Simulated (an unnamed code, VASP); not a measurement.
# How long does B3LYP take for ZrB?

The system is a crystal of composition ZrB. A relaxation of cell and atoms at the B3LYP level (2 atoms, 5×5×5 k mesh) finished in 57 s in the unnamed code, on one NVIDIA H100 GPU and 2 threads of an AMD EPYC 7R13 (Zen 3).

Starting cell: 2 atoms, space group Fm-3m, edges of 3.288 Å, angles of 60°, 12.57 Å³ per atom. Relaxations of cell and atoms, run with the unnamed code. Settings: no spin polarisation.

| Method | Basis | k mesh | Relaxed volume (Å³/atom) | Gap (eV) | Wall time | Hardware |
| --- | --- | --- | --- | --- | --- | --- |
| PBE | PAW, 420 eV | 6×6×6 | 14.73 | none | 3.1 s | 1 thread, Arm Neoverse V1 |
| r²SCAN | PAW, 500 eV | 8×8×8 | 14.81 | none | 9.1 s | 2 threads, Intel Xeon Platinum 8259CL (Cascade Lake) |
| HF | PAW, 420 eV | 5×5×5 | 15.68 | none | 2.1 min | 1 × NVIDIA H100 + 2 threads, AMD EPYC 7R13 (Zen 3) |
| B3LYP | PAW, 420 eV | 5×5×5 | 15.03 | none | 57 s | 1 × NVIDIA H100 + 2 threads, AMD EPYC 7R13 (Zen 3) |
| HSE06 | PAW, 420 eV | 5×5×5 | 14.64 | none | 48 s | 1 × NVIDIA H100 + 2 threads, AMD EPYC 7R13 (Zen 3) |
| PBE0 | PAW, 420 eV | 5×5×5 | 14.63 | none | 60 s | 1 × NVIDIA H100 + 2 threads, AMD EPYC 7R13 (Zen 3) |

No ratio to PBE is drawn for the higher levels, since the runs differ in hardware and settings.

The cell is the same as at the start above. Single points, run with VASP 6.6.1. Settings: plane waves to 520 eV with PAW (B, Zr_sv); no spin polarisation.

| Method | k mesh | Gap (eV) | Pressure (GPa) | Hardware | Notes |
| --- | --- | --- | --- | --- | --- |
| PBE | 10×10×10 | none | 34.8 | 1 MPI rank, Intel Xeon Platinum 8259CL (Cascade Lake) |  |
| r²SCAN | 10×10×10 | none | 36.6 | 1 MPI rank, Intel Xeon Platinum 8259CL (Cascade Lake) |  |
| HF | 5×5×5 | none | 52.4 | 1 MPI rank, Intel Xeon Platinum 8259CL (Cascade Lake) |  |
| PBE0 | 5×5×5 | none | 34.7 | 1 MPI rank, Intel Xeon 6975P-C (Granite Rapids) | also fields on a grid |

Each step of the PBE0 (VASP) run was launched with `mpirun -np 1 vasp_std > vasp.out`.

Times are wall-clock times, each measured once on a shared host, where other jobs can slow it. Other jobs may have used the GPU too. The times of the unnamed code are those of a development build of December 2026. The 5×5×5 mesh is coarse, and a denser one would cost more. Results belong to these settings; their convergence is not shown here.
